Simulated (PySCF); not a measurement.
Timings for C4H10Al: ωB97X and PBE0

C4H10Al (SMILES C=C[CH2][AlH2-][CH3]) has 15 atoms, and is taken here with a charge of −1 and with spin multiplicity 1. An NMR calculation at the PBE0/pcSseg-1 level (142 basis functions) took 16 s in PySCF, on 1 thread of an Arm Neoverse N1. Every run below took under a minute.

Neighbour distances: Al–C 2.02 to 2.07 Å, C–C 1.35 to 1.46 Å, Al–H 1.65 Å, C–H 1.09 to 1.11 Å. NMR calculation, run with PySCF 2.14.0 (with in-house routines). Settings: pcSseg-1 (142 functions); density fitting. PBE0 took 16 s on 1 thread of an Arm Neoverse N1. Result: mean C shielding 116.7 ppm, mean H shielding 29.25 ppm, HOMO–LUMO gap 6.39 eV.

The geometry is the same as above. Single point, run with PySCF 2.14.0 (with in-house routines). Settings: ma-def2-SVP (144 functions); density fitting. ωB97X-D3(BJ) took 7.5 s on 1 thread of an Arm Neoverse N1. Result: energy −400.83323 hartree, HOMO–LUMO gap 8.05 eV.

Each time is the wall time of a single run on a shared host, where other jobs can slow it. Results belong to these settings; their convergence is not shown here.
